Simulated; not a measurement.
# Timings for HgS2: PBE, CCSD(T) and more

HgS2 has 3 atoms, and is taken here with a charge of +1 and with spin multiplicity 2. A run at the CCSD(T)/def2-TZVPP level (143 basis functions) finished in 2.6 min, on 2 threads of an Arm Neoverse V2, building on an earlier run. Every run below took under five minutes.

Neighbour distances: Hg–S 2.23 Å. Single points, run with an electronic-structure code. Settings: unrestricted; core potential. Each one ran with 2 threads of an Arm Neoverse V2.
- PBE-D4 (def2-TZVP, 117 functions; no search from other starts; started from an earlier run): 5.5 s; energy −949.22754 hartree
- r²SCAN-D4 (def2-TZVP, 117 functions; no search from other starts; started from an earlier run): 20 s; energy −949.54070 hartree
- PBE0-D4 (def2-TZVP, 117 functions): 81 s; energy −949.23964 hartree
- CCSD(T) (def2-TZVPP, 143 functions; 10 frozen orbitals; no search from other starts; started from an earlier run): 2.6 min; energy −948.22779 hartree, correlation energy −0.93590 hartree

No ratio to PBE-D4/def2-TZVP is drawn for r²SCAN-D4/def2-TZVP, PBE0-D4/def2-TZVP or CCSD(T)/def2-TZVPP, because of different settings or a start from an earlier run. ⟨S²⟩ of the unrestricted determinant reaches 1.77, against 0.75 for a pure spin state.

The CCSD(T)/def2-TZVPP run was launched with `dft run in.yaml --threads 2 --pin off --events-out ev --progress --plain --max-ram 4352MiB`.

Times are wall-clock times, each measured once on a shared host, where other jobs can slow it. The times of the program are those of a development build of December 2026. Unless noted, its times include a search for a lower state from other starts. Results belong to these settings; their convergence is not shown here.
